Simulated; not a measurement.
# How long does r²SCAN take for Cs2PdP2?

The system is a crystal of composition Cs2PdP2. A relaxation of cell and atoms at the r²SCAN+rVV10 level (5 atoms, 6×6×6 k mesh) finished in 2.9 min, on 2 threads of an Arm Neoverse N1.

Starting cell: 5 atoms, space group R-3m, edges of 10.844 Å, angles of 21.2°, 29.24 Å³ per atom. Relaxation of cell and atoms, run with an electronic-structure code. Settings: plane waves to 500 eV with PAW; a 6×6×6 k mesh; no spin polarisation. r²SCAN+rVV10 took 2.9 min on 2 threads of an Arm Neoverse N1. Result: relaxed volume 30.06 Å³/atom, no gap.

Starting cell: 5 atoms, space group R-3m, edges of 10.633 Å, angles of 23°, 32.30 Å³ per atom. Relaxation of cell and atoms, run with an electronic-structure code. Settings: plane waves to 420 eV with PAW; a 6×6×6 k mesh; no spin polarisation. PBEsol took 2.9 min on 2 threads of an Arm Neoverse N1. Result: relaxed volume 29.24 Å³/atom, no gap.

The r²SCAN+rVV10 run was launched with `dft run input.yaml --threads 2 --pin off --max-ram 2211MiB --backend cpu --events-out ev --progress --plain --runs-dir out`.

Times are wall-clock times, each measured once on a shared host, where other jobs can slow it. The program was a development build of December 2026, and later builds may differ in speed. Results belong to these settings; their convergence is not shown here.
